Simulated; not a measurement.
# BSiH2O at 6 levels of theory: results, times and hardware

BSiH2O has 5 atoms, and is taken here as neutral and with spin multiplicity 2. A run at the CCSD(T)/def2-TZVPP level (132 basis functions) took 33 s, on 2 threads of an Arm Neoverse V1. Every run below took under a minute.

Neighbour distances: Si–O 1.65 Å, B–Si 1.90 Å, O–H 0.96 Å, B–H 1.19 Å. Single points, computed with an electronic-structure code. Settings: def2-TZVPP (132 functions); unrestricted. Hardware for each run: 2 threads of an Arm Neoverse V1.

| Method | Energy (hartree) | Correlation energy (hartree) | Wall time | Notes |
| --- | --- | --- | --- | --- |
| PBE-D4 | −390.46050 | – | 3.6 s |  |
| r²SCAN-D4 | −390.64513 | – | 16 s |  |
| B3LYP-D4 | −390.75716 | – | 4.7 s |  |
| PBE0-D4 | −390.48673 | – | 4.7 s |  |
| ωB97M-V | −390.66686 | – | 14 s |  |
| CCSD(T) | −390.07797 | −0.46183 | 33 s | 7 frozen orbitals |

No ratio to PBE-D4 is drawn for the higher levels, because of different settings or searches for a lower state. ⟨S²⟩ of the unrestricted determinant reaches 1.22, against 0.75 for a pure spin state. The T1 diagnostic reaches 0.057, so coupled cluster is less dependable here than usual.

The CCSD(T) run was launched with `dft run in.yaml --threads 2 --pin off --events-out ev --progress --plain --max-ram 4352MiB`.

Each time is the wall time of a single run on a host shared with other jobs, which makes it rough. The program was a development build of December 2026, and later builds may differ in speed. Unless noted, its times include a search for a lower state from other starts. The results hold for the settings shown, and need not be converged.
